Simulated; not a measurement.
C6H8O: results and run times by method

C6H8O (SMILES C=C1CC=C(O)C1) has 15 atoms, and is taken here as neutral and with spin multiplicity 1. A run at the r²SCAN-D4/def2-SVP level (138 basis functions) finished in 5.7 s, on 2 threads of an Intel Xeon at 2.5 GHz (Skylake/Cascade Lake). Every run below took under ten seconds.

Neighbour distances: C–O 1.36 Å, C–C 1.32 to 1.51 Å, O–H 0.96 Å, C–H 1.08 to 1.09 Å. Single points, computed with an electronic-structure code. Each one ran with 2 threads of an Intel Xeon at 2.5 GHz (Skylake/Cascade Lake).

Method     Basis                     Energy (hartree)  HOMO–LUMO gap (eV)  Wall time  Notes
r²SCAN-D4  def2-SVP (138 functions)  −308.22784        4.84                5.7 s      no search from other starts
HF         STO-3G (43 functions)     −302.87423        –                   0.90 s

No cost ratio is given, since the runs differ in settings.

The r²SCAN-D4/def2-SVP run was launched with:
    dft run input.yaml --threads 2 --pin off --max-ram 5220MiB --events-out events.jsonl --progress --plain --runs-dir runs

Times are wall-clock times, each measured once on a host shared with other jobs, which makes it rough. The times of the program are those of a development build of December 2026. Unless noted, its times include a search for a lower state from other starts. The results hold for the settings shown, and need not be converged.
